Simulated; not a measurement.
# How long does r²SCAN take for W2O5?

The system is a crystal of composition W2O5. A relaxation of cell and atoms at the r²SCAN level (14 atoms, 4×4×2 k mesh) finished in 64 s, on 1 thread of an AMD EPYC 9R45 (Zen 5). Every run below took under five minutes.

Starting cell: 14 atoms, space group Cmcm, edges of 5.463, 5.463 and 7.660 Å, angles of 90°, 90° and 90.1°, 16.33 Å³ per atom. Relaxations of cell and atoms, run with an electronic-structure code. Settings: a 4×4×2 k mesh; no spin polarisation.
- PBE (plane waves to 420 eV with PAW): 88 s on 1 thread of an Arm Neoverse V1; relaxed volume 15.62 Å³/atom, no gap
- r²SCAN (plane waves to 500 eV with PAW): 64 s on 1 thread of an AMD EPYC 9R45 (Zen 5); relaxed volume 15.25 Å³/atom, no gap

No cost ratio is given, since the runs differ in hardware and settings.

The r²SCAN run was launched with `dft run input.yaml --threads 1 --pin off --max-ram 3072MiB --backend cpu --events-out ev --progress --plain --runs-dir out`.

Times are wall-clock times, each measured once on a host shared with other jobs, which makes it rough. The times of the program are those of a development build of December 2026. The results hold for the settings shown, and need not be converged.
